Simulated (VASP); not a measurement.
# What LDA and r²SCAN cost for Cs2MoCuBr6

The system is a crystal of composition Cs2MoCuBr6. A run at the r²SCAN level (10 atoms, 4×4×4 k mesh) needed 27 min in VASP, with 1 MPI rank on an AMD EPYC (Zen 5).

Cell: 10 atoms, space group Fm-3m, edges of 7.615 Å, angles of 60°, 31.22 Å³ per atom. Single points with forces, stress, populations and fields on a grid, computed with VASP 6.6.1. Settings: a 4×4×4 k mesh; spin-polarised. Hardware for each run: 1 MPI rank on an AMD EPYC (Zen 5).
- LDA (plane waves to 600 eV with PAW (Br, Cs_sv, Cu, Mo_sv)): 7.8 min; gap 0.04 eV, pressure −4.1 GPa, largest force 0.163 eV/Å, net moment 3.00 μB
- r²SCAN (plane waves to 660 eV with PAW (Br, Cs_sv, Cu, Mo_sv)): 27 min; gap 0.96 eV, pressure −0.9 GPa, largest force 0.018 eV/Å, net moment 3.00 μB

No cost ratio is given, since the runs differ in settings. The time of r²SCAN includes a first step with PBE, which took 7.3 min.

Each step of the r²SCAN run was launched with `mpirun -np 1 vasp_std > vasp.out`.

Each time is the wall time of a single run on a host shared with other jobs, which makes it rough. Gaps are read on the k mesh, which can miss the band edges. The results hold for the settings shown, and need not be converged.
